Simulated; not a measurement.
# What PBEsol and HSE06 cost for MgB32N32

The system is a supercell of composition MgB32N32 with a charge of −1 per cell. A run at the HSE06 level (65 atoms, 1×1×1 shifted k mesh) took 1.7 min, on 7 threads of an Arm Neoverse V2.

Starting cell: 65 atoms, edges of 7.212 Å, angles of 90°, 5.77 Å³ per atom. Relaxation of the atoms, computed with an electronic-structure code. Further output: populations. Settings: plane waves to 420 eV with PAW; a 1×1×1 shifted k mesh; spin-polarised; symmetry off. PBEsol took 87 s on 7 threads of an Arm Neoverse V2. Result: gap 0.85 eV, net moment 1.00 μB.

Cell: 65 atoms, edges of 7.212 Å, angles of 90°, 5.77 Å³ per atom. Its atoms' positions may differ from those above. Single point with forces, populations and analysis of states, computed with an electronic-structure code. Settings: plane waves to 420 eV with PAW; a 1×1×1 shifted k mesh; spin-polarised; symmetry off. HSE06 took 1.7 min on 7 threads of an Arm Neoverse V2. Result: gap 2.22 eV, largest force 0.792 eV/Å, net moment 1.00 μB.

The forces show that the atoms are well away from equilibrium.

The HSE06 run was launched with `dft run in.yaml --threads 7 --pin off --max-ram 13300MiB --runs-dir r --events-out ev --progress --plain`.

Times are wall-clock times, each measured once on a shared host, where other jobs can slow it. The times of the program are those of a development build of December 2026. With spin, its times can include a search for a lower state. Gaps lie between the cell's highest filled and lowest empty level on the k mesh. The 1×1×1 mesh is coarse, and a denser one would cost more. Some runs may not have reached the lowest state. The results hold for the settings shown, and need not be converged.
